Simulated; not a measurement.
Sr4O3: results and run times by method

Sr4O3 has 7 atoms, and is taken here as neutral and with spin multiplicity 1. A run at the CCSD(T)/def2-SVP level (134 basis functions) took 24 s, on 4 threads of an AMD EPYC 9R45 (Zen 5), building on an earlier run. Every run below took under a minute.

Neighbour distances: Sr–Sr 3.09 to 4.17 Å, Sr–O 2.17 to 2.40 Å. Single points, computed with an electronic-structure code. Settings: no search from other starts; core potential; started from an earlier run. Each one ran with 4 threads of an AMD EPYC 9R45 (Zen 5).

Method     Basis                      Energy (hartree)  Correlation energy (hartree)  HOMO–LUMO gap (eV)  Dipole (D)  Wall time  Notes
LDA        def2-TZVP (225 functions)  −346.92170        –                             0.34                –           0.85 s
PBE-D4     def2-TZVP (225 functions)  −348.67498        –                             0.32                4.69        1.6 s      also forces
r²SCAN-D4  def2-TZVP (225 functions)  −348.83619        –                             0.33                –           2.5 s
PBE0-D4    def2-TZVP (225 functions)  −348.60701        –                             0.83                –           2.2 s
ωB97X-V    def2-TZVP (225 functions)  −348.71707        –                             2.58                –           6.0 s
PBE-QIDH   def2-TZVP (225 functions)  −348.34513        –                             –                   –           3.1 s      3 frozen orbitals
MP2        def2-TZVP (225 functions)  −347.76000        −1.46974                      –                   –           2.0 s      3 frozen orbitals
CCSD(T)    def2-SVP (134 functions)   −347.00254        −1.01611                      –                   –           24 s       3 frozen orbitals

No ratio to PBE-D4/def2-TZVP is drawn for the higher levels, since the runs differ in settings.

The CCSD(T)/def2-SVP run was launched with:
    dft run in.yaml --threads 4 --pin off --events-out ev --progress --plain --max-ram 4787MiB

Each time is the wall time of a single run on a host shared with other jobs, which makes it rough. The times of the program are those of a development build of December 2026. The results hold for the settings shown, and need not be converged.
